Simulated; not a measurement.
# Timings for GaBPH2F: r²SCAN, CCSD(T) and more

GaBPH2F (SMILES FB[PH][Ga]) has 6 atoms, and is taken here as neutral and with spin multiplicity 1. A run at the CCSD(T)/def2-TZVP level (159 basis functions) needed 14 s, on 2 threads of an Intel Xeon 6975P-C (Granite Rapids). Every run below took under a minute.

Neighbour distances include: Ga–P 2.47 Å, B–P 1.89 Å, B–F 1.34 Å, P–H 1.43 Å. Single points, computed with an electronic-structure code. Hardware for each run: 2 threads of an Intel Xeon 6975P-C (Granite Rapids).
- PBE0 (def2-TZVPD, 192 functions; also forces): 3.3 s; energy −2391.71077 hartree, HOMO–LUMO gap 4.08 eV, dipole 2.39 D
- CCSD(T) (def2-TZVP, 159 functions; 16 frozen orbitals): 14 s; energy −2390.14530 hartree, correlation energy −0.74433 hartree

No ratio is drawn from the two times, since the runs differ in settings.

Another geometry was used too. Neighbour distances include: Ga–P 2.69 Å, B–P 1.81 Å, B–F 1.42 Å, P–H 1.43 Å. Single point, run with an electronic-structure code. Settings: def2-SVP (88 functions); no search from other starts. r²SCAN-D4 took 0.68 s on 2 threads of an Intel Xeon 6975P-C (Granite Rapids). Result: energy −2391.60332 hartree, HOMO–LUMO gap 3.06 eV.

The CCSD(T)/def2-TZVP run was launched with `dft run input.yaml --threads 2 --pin off --max-ram 4350MiB --events-out events.jsonl --progress --plain --runs-dir runs`.

Times are wall-clock times, each measured once on a host shared with other jobs, which makes it rough. The program was a development build of December 2026, and later builds may differ in speed. Unless noted, its times include a search for a lower state from other starts. Results belong to these settings; their convergence is not shown here.
